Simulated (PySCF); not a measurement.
# Timings for C3H3BO3: PBE, PBE0 and more

C3H3BO3 (SMILES O=CC#CB(O)O) has 10 atoms, and is taken here as neutral and with spin multiplicity 1. An NMR calculation at the PBE0/pcSseg-2 level (294 basis functions) took 36 s in PySCF, on 1 thread of an Arm Neoverse V2. Every run below took under a minute.

Neighbour distances include: C–O 1.20 Å, B–O 1.36 Å, C–C 1.22 to 1.45 Å, B–C 1.54 Å. NMR calculations, run with PySCF 2.14.0 (with in-house routines). Settings: pcSseg-2 (294 functions); density fitting. Hardware for each run: 1 thread of an Arm Neoverse V2.

| Method | Mean C shielding (ppm) | Mean H shielding (ppm) | HOMO–LUMO gap (eV) | Wall time |
| --- | --- | --- | --- | --- |
| B97-D | 53.2 | 26.18 | 3.41 | 41 s |
| PBE | 48.6 | 25.86 | 3.27 | 41 s |
| LC-ωPBE | 51.9 | 26.09 | 11.18 | 55 s |
| PBE0 | 52.4 | 26.03 | 6.01 | 36 s |
| ωB97X-D | 52.4 | 26.21 | 9.78 | 45 s |

At the same numerical settings on the same kind of machine, PBE0 took about 0.86 times as long as PBE. A ratio under one can come from fewer iterations or a quieter host.

Times are wall-clock times, each measured once on a host shared with other jobs, which makes it rough. Results belong to these settings; their convergence is not shown here.
